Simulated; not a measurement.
# CH5FSi2 at 2 levels of theory: results, times and hardware

CH5FSi2 has 9 atoms, and is taken here with a charge of +1 and with spin multiplicity 2. A run at the r²SCAN-D4/def2-SVP level (89 basis functions) finished in 4.8 s, on 1 thread of an Intel Xeon Platinum 8259CL (Cascade Lake). Every run below took under ten seconds.

Neighbour distances: Si–F 1.60 Å, Si–C 1.81 Å, Si–H 1.45 Å, C–H 1.09 Å. No bond of normal length joins CH3FSi2, H and H, which come within 0.78 Å. Single points, computed with an electronic-structure code. Settings: unrestricted. Hardware for each run: 1 thread of an Intel Xeon Platinum 8259CL (Cascade Lake).

| Method | Basis | Energy (hartree) | Wall time | Notes |
| --- | --- | --- | --- | --- |
| r²SCAN-D4 | def2-SVP (89 functions) | −719.16606 | 4.8 s | no search from other starts |
| HF | STO-3G (33 functions) | −709.23882 | 1.2 s |  |

No ratio is drawn from the two times, since the runs differ in settings.

The r²SCAN-D4/def2-SVP run was launched with `dft run input.yaml --threads 1 --pin off --max-ram 2610MiB --events-out events.jsonl --progress --plain --runs-dir runs`.

Times are wall-clock times, each measured once on a shared host, where other jobs can slow it. The times of the program are those of a development build of December 2026. Unless noted, its times include a search for a lower state from other starts. The results hold for the settings shown, and need not be converged.
